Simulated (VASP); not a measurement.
# How long does r²SCAN take for CeNi?

The system is a crystal of composition CeNi. A run at the r²SCAN level (2 atoms, 7×7×7 k mesh) took 78 s in VASP, with 1 MPI rank on an Intel Xeon Platinum 8488C (Sapphire Rapids). Every run below took under five minutes.

Starting cell: 2 atoms, space group Pm-3m, edges of 3.430 Å, angles of 90°, 20.18 Å³ per atom. Relaxation of cell and atoms, computed with VASP 6.6.1. Further output: populations. Settings: plane waves to 600 eV with PAW (Ce, Ni); a 5×5×5 k mesh; spin-polarised. PBE+U (U = 8 eV on Ni) took 76 s with 1 MPI rank on an AMD EPYC 7R13 (Zen 3). Result: relaxed volume 18.96 Å³/atom, no gap.

Another cell: 2 atoms, space group Pm-3m, edges of 3.461 Å, angles of 90°, 20.73 Å³ per atom. Single point, computed with VASP 6.6.1. Settings: plane waves to 800 eV with PAW (Ce, Ni); a 7×7×7 k mesh; no spin polarisation. r²SCAN took 78 s with 1 MPI rank on an Intel Xeon Platinum 8488C (Sapphire Rapids). Result: no gap, pressure −4.7 GPa.

The time of r²SCAN includes a first step with PBE, which took 22 s.

Each step of the r²SCAN run was launched with `mpirun -np 1 vasp_std > vasp.out`.

Each time is the wall time of a single run on a shared host, where other jobs can slow it. Some runs may not have reached the lowest state. The results hold for the settings shown, and need not be converged.
